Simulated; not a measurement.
# Timings for As2S3: PBE, HSE06 and more

The system is a crystal of composition As2S3. A run at the HSE06 level (5 atoms, 4×4×4 k mesh) finished in 24 s, on 4 threads of an Arm Neoverse V1. Every run below took under a minute.

Cell: 5 atoms, space group R-3m, edges of 9.249 Å, angles of 22.5°, 20.33 Å³ per atom. Single points with forces and stress, computed with an electronic-structure code. Settings: no spin polarisation.

| Method | Basis | k mesh | Gap (eV) | Pressure (GPa) | Largest force (eV/Å) | Wall time | Hardware | Notes |
| --- | --- | --- | --- | --- | --- | --- | --- | --- |
| PBE | PAW, 420 eV | 6×6×6 | 0.79 | 2.2 | 0.090 | 2.6 s | 4 threads, Arm Neoverse V1 | also fields on a grid |
| r²SCAN | PAW, 500 eV | 8×8×8 | 0.99 | 0.9 | 0.045 | 13 s | 2 threads, Intel Xeon Platinum 8375C (Ice Lake) | also bands on a path and fields on a grid |
| HSE06 | PAW, 420 eV | 4×4×4 | 1.29 | −0.8 | 0.477 | 24 s | 4 threads, Arm Neoverse V1 |  |

No ratio to PBE is drawn for r²SCAN or HSE06, since the runs differ in hardware or settings.

The HSE06 run was launched with `dft run input.yaml --threads 4 --pin off --max-ram 4608MiB --backend cpu --events-out ev --progress --plain --runs-dir out`.

Each time is the wall time of a single run on a host shared with other jobs, which makes it rough. The times of the program are those of a development build of December 2026. Gaps are read on the k mesh, which can miss the band edges. The results hold for the settings shown, and need not be converged.
